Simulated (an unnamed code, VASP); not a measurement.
# MgAl2C2 at 2 levels of theory: results, times and hardware

The system is a crystal of composition MgAl2C2. A relaxation of cell and atoms at the r²SCAN+rVV10 level (5 atoms, 10×10×10 k mesh) needed 97 s in the unnamed code, on 2 threads of an AMD EPYC (Zen 3).

Starting cell: 5 atoms, space group I4/mmm, edges of 5.705 Å, angles of 144.1°, 144.1° and 51.6°, 12.67 Å³ per atom. Relaxation of cell and atoms, run with the unnamed code. Further output: fields on a grid. Settings: plane waves to 500 eV with PAW; a 10×10×10 k mesh; no spin polarisation. r²SCAN+rVV10 took 97 s on 2 threads of an AMD EPYC (Zen 3). Result: relaxed volume 12.64 Å³/atom, gap 0.22 eV.

The cell is the same as at the start above. Single point with forces and stress, run with VASP 6.6.1. Settings: plane waves to 600 eV with PAW (Al, C, Mg); a 10×10×10 k mesh; no spin polarisation. PBEsol result: no gap, pressure 0.0 GPa, largest force 0.009 eV/Å.

The r²SCAN+rVV10 run was launched with `dft run input.yaml --threads 2 --pin off --max-ram 2211MiB --backend cpu --events-out ev --progress --plain --runs-dir out`.

Times are wall-clock times, each measured once on a host shared with other jobs, which makes it rough. The times of the unnamed code are those of a development build of December 2026. Gaps are read on the k mesh, which can miss the band edges. The results hold for the settings shown, and need not be converged.
